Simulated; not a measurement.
# C2H4BBr at 2 levels of theory: results, times and hardware

C2H4BBr (SMILES BrB1CC1) has 8 atoms, and is taken here as neutral and with spin multiplicity 3, which need not be its ground state. A run at the r²SCANh/pcseg-2 level (189 basis functions) took 17 s, on 2 threads of an Arm Neoverse V1. Every run below took under a minute.

Neighbour distances: B–Br 1.87 Å, C–C 1.56 Å, B–C 1.51 Å, C–H 1.09 Å. Single point with forces, computed with an electronic-structure code. Settings: pcseg-2 (189 functions); unrestricted. r²SCANh took 17 s on 2 threads of an Arm Neoverse V1. Result: energy −2677.47371 hartree, dipole 1.78 D.

Another geometry was used too. Neighbour distances: B–Br 1.85 Å, C–C 1.55 Å, B–C 1.53 Å, C–H 1.08 Å. Single point, run with an electronic-structure code. Settings: def2-SVP (94 functions); unrestricted; no search from other starts. r²SCAN-D4 took 3.6 s on 2 threads of an Arm Neoverse V1. Result: energy −2677.02698 hartree.

The r²SCANh/pcseg-2 run was launched with `dft run in.yaml --threads 2 --pin off --events-out ev --progress --plain --max-ram 4352MiB`.

Times are wall-clock times, each measured once on a shared host, where other jobs can slow it. The program was a development build of December 2026, and later builds may differ in speed. Unless noted, its times include a search for a lower state from other starts. Results belong to these settings; their convergence is not shown here.
